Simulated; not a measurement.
# CoH: results and run times by method

CoH has 2 atoms, and is taken here with a charge of +1 and with spin multiplicity 2. A run at the B2PLYP/def2-QZVPP level (130 basis functions) finished in 37 s, on one NVIDIA H100 GPU and 2 threads of an AMD EPYC 7R13 (Zen 3). Every run below took under five minutes.

Neighbour distances: Co–H 1.52 Å. Single points, computed with an electronic-structure code.

| Method | Basis | Energy (hartree) | Correlation energy (hartree) | Wall time | Hardware | Notes |
| --- | --- | --- | --- | --- | --- | --- |
| BLYP | def2-SVP (36 functions) | −1382.86901 | – | 28 s | 1 thread, AMD EPYC | unrestricted |
| PBE | def2-SVP (36 functions) | −1382.54800 | – | 24 s | 1 thread, AMD EPYC | unrestricted |
| r²SCAN | def2-SVP (36 functions) | −1382.78054 | – | 48 s | 1 thread, AMD EPYC | unrestricted |
| HF | def2-SVP (36 functions) | −1381.43456 | – | 13 s | 1 thread, AMD EPYC | unrestricted |
| B3LYP | def2-SVP (36 functions) | −1382.83527 | – | 26 s | 1 thread, AMD EPYC | unrestricted |
| HSE06 | def2-SVP (36 functions) | −1382.55763 | – | 32 s | 1 thread, AMD EPYC | unrestricted |
| ωB97M-V | def2-SVP (36 functions) | −1382.71438 | – | 75 s | 1 thread, AMD EPYC | unrestricted |
| B2PLYP | def2-SVP (36 functions) | −1382.48018 | – | 39 s | 1 thread, AMD EPYC | 9 frozen orbitals; unrestricted |
| B2PLYP | def2-QZVPP (130 functions) | −1382.74243 | – | 37 s | 1 × NVIDIA H100 + 2 threads, AMD EPYC 7R13 (Zen 3) | 9 frozen orbitals; unrestricted |
| RPA@PBE | def2-SVP (36 functions) | −1381.71914 | −0.34200 | 19 s | 1 thread, AMD EPYC | 9 frozen orbitals; unrestricted |
| FIC-NEVPT4(SD)(3,7) | 6-31G* (38 functions) | −1381.55434 | – | 34 s | 1 thread, AMD EPYC | frozen core; restricted open-shell |

No ratio to PBE/def2-SVP is drawn for the higher levels, because of different hardware or settings or searches for a lower state. ⟨S²⟩ of the unrestricted determinant reaches 1.76, against 0.75 for a pure spin state.

The B2PLYP/def2-QZVPP run was launched with `dft run in.yaml --threads 2 --pin off --events-out ev --progress --plain --max-ram 24576MiB --backend cuda --devices 0, --max-vram 18GiB`.

Times are wall-clock times, each measured once on a shared host, where other jobs can slow it. Other jobs may have used the GPU too. The program was a development build of December 2026, and later builds may differ in speed. Unless noted, its times include a search for a lower state from other starts. The results hold for the settings shown, and need not be converged.
